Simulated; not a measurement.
# How long does CCSD(T) take for KNa?

KNa has 2 atoms, and is taken here with a charge of +1 and with spin multiplicity 2. A run at the CCSD(T)/def2-QZVPP level (128 basis functions) took 7.5 s, on one NVIDIA H100 GPU and 2 threads of an AMD EPYC 7R13 (Zen 3). Every run below took under ten seconds.

Neighbour distances: K–Na 3.55 Å. Single points, run with an electronic-structure code. Settings: unrestricted.

| Method | Basis | Energy (hartree) | Correlation energy (hartree) | Wall time | Hardware | Notes |
| --- | --- | --- | --- | --- | --- | --- |
| ωB97M-V | def2-TZVPP (65 functions) | −761.99500 | – | 5.5 s | 2 threads, AMD EPYC 7R13 (Zen 3) |  |
| ωB97X-V | def2-TZVPP (65 functions) | −761.92218 | – | 4.9 s | 2 threads, AMD EPYC 7R13 (Zen 3) |  |
| B2PLYP | def2-TZVPP (65 functions) | −761.82477 | – | 1.9 s | 2 threads, AMD EPYC 7R13 (Zen 3) | 6 frozen orbitals |
| CCSD(T) | def2-TZVPP (65 functions) | −761.20922 | −0.33840 | 1.9 s | 2 threads, AMD EPYC 7R13 (Zen 3) | 6 frozen orbitals |
| CCSD(T) | def2-QZVPP (128 functions) | −761.31463 | −0.42533 | 7.5 s | 1 × NVIDIA H100 + 2 threads, AMD EPYC 7R13 (Zen 3) | 6 frozen orbitals |

No ratio to ωB97M-V/def2-TZVPP is drawn for B2PLYP/def2-TZVPP, CCSD(T)/def2-TZVPP or CCSD(T)/def2-QZVPP, because of different hardware or settings or searches for a lower state.

The CCSD(T)/def2-QZVPP run was launched with `dft run in.yaml --threads 2 --pin off --events-out ev --progress --plain --max-ram 32768MiB --backend cuda --devices 0, --max-vram 18GiB`.

Times are wall-clock times, each measured once on a shared host, where other jobs can slow it. Other jobs may have used the GPU too. The times of the program are those of a development build of December 2026. Unless noted, its times include a search for a lower state from other starts. The results hold for the settings shown, and need not be converged.
